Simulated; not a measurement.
# Zn15AlO16: results and run times by method

The system is a supercell of composition Zn15AlO16 with a charge of −1 per cell. A run at the HSE06 level (32 atoms, 1×1×1 shifted k mesh) needed 53 s, on 8 threads of an Arm Neoverse V1, building on an earlier run. Every run below took under a minute.

Cell: 32 atoms, edges of 6.560, 6.560 and 10.588 Å, angles of 90°, 90° and 120°, 12.33 Å³ per atom. Single points with forces, run with an electronic-structure code. Settings: a 1×1×1 shifted k mesh; no spin polarisation. Hardware for each run: 8 threads of an Arm Neoverse V1.
- PBE (plane waves to 550 eV with PAW (an earlier set)): 5.5 s; gap 0.86 eV, largest force 0.019 eV/Å
- r²SCAN (plane waves to 500 eV with PAW (an earlier set)): 6.7 s; gap 0.89 eV, largest force 0.107 eV/Å
- HSE06 (plane waves to 420 eV with PAW (an earlier set); started from an earlier run; also populations and analysis of states): 53 s; gap 1.20 eV, largest force 0.197 eV/Å

No ratio to PBE is drawn for r²SCAN or HSE06, since the runs differ in settings. At one k point in this cell, the results of HSE06 may be off.

The HSE06 run was launched with `dft run input.yaml --threads 8 --pin off --max-ram 19783MiB --backend cpu --events-out ev --progress --plain --runs-dir out`.

Times are wall-clock times, each measured once on a shared host, where other jobs can slow it. The program was a development build of December 2026, and later builds may differ in speed. Gaps lie between the cell's highest filled and lowest empty level on the k mesh. The 1×1×1 mesh is coarse, and a denser one would cost more. The results hold for the settings shown, and need not be converged.
